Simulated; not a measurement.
# Timings for Y2PS: PBE and r²SCAN

The system is a crystal of composition Y2PS. A relaxation of cell and atoms at the r²SCAN level (4 atoms, 15×15×15 k mesh) took 4.5 min, on 1 thread of an Arm Neoverse V2.

Starting cell: 4 atoms, space group R-3m, edges of 6.865 Å, angles of 33.6°, 22.06 Å³ per atom. Relaxations of cell and atoms, computed with an electronic-structure code. Settings: a 15×15×15 k mesh; no spin polarisation.
- PBE (plane waves to 420 eV with PAW): 69 s on 1 thread of an Intel Xeon 6975P-C (Granite Rapids); relaxed volume 22.04 Å³/atom, no gap
- r²SCAN (plane waves to 500 eV with PAW): 4.5 min on 1 thread of an Arm Neoverse V2; relaxed volume 22.08 Å³/atom, no gap

No ratio is drawn from the two times, since the runs differ in hardware and settings.

The r²SCAN run was launched with `dft run input.yaml --threads 1 --pin off --max-ram 2560MiB --backend cpu --events-out ev --progress --plain --runs-dir out`.

Each time is the wall time of a single run on a host shared with other jobs, which makes it rough. The times of the program are those of a development build of December 2026. The results hold for the settings shown, and need not be converged.
